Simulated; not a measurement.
Pt2Au: results and run times by method

Pt2Au has 3 atoms, and is taken here with a charge of +1 and with spin multiplicity 1. A run at the PBE0-D4/def2-TZVP level (120 basis functions) needed 2.8 s, on 4 threads of an Arm Neoverse V2.

Neighbour distances: Pt–Au 2.59 Å, Pt–Pt 2.49 Å. Single points, run with an electronic-structure code. Settings: def2-TZVP (120 functions); core potential. Hardware for each run: 4 threads of an Arm Neoverse V2.

Method     Energy (hartree)  HOMO–LUMO gap (eV)  Wall time  Notes
PBE-D4     −374.26813        –                   1.3 s      no search from other starts; started from an earlier run
r²SCAN-D4  −374.28085        0.15                2.6 s      no search from other starts; started from an earlier run
PBE0-D4    −374.09781        2.26                2.8 s

No ratio to PBE-D4 is drawn for r²SCAN-D4 or PBE0-D4, because of different settings or a start from an earlier run.

The PBE0-D4 run was launched with:
    dft run in.yaml --threads 4 --pin off --events-out ev --progress --plain --max-ram 3916MiB

Each time is the wall time of a single run on a host shared with other jobs, which makes it rough. The times of the program are those of a development build of December 2026. Unless noted, its times include a search for a lower state from other starts. The results hold for the settings shown, and need not be converged.
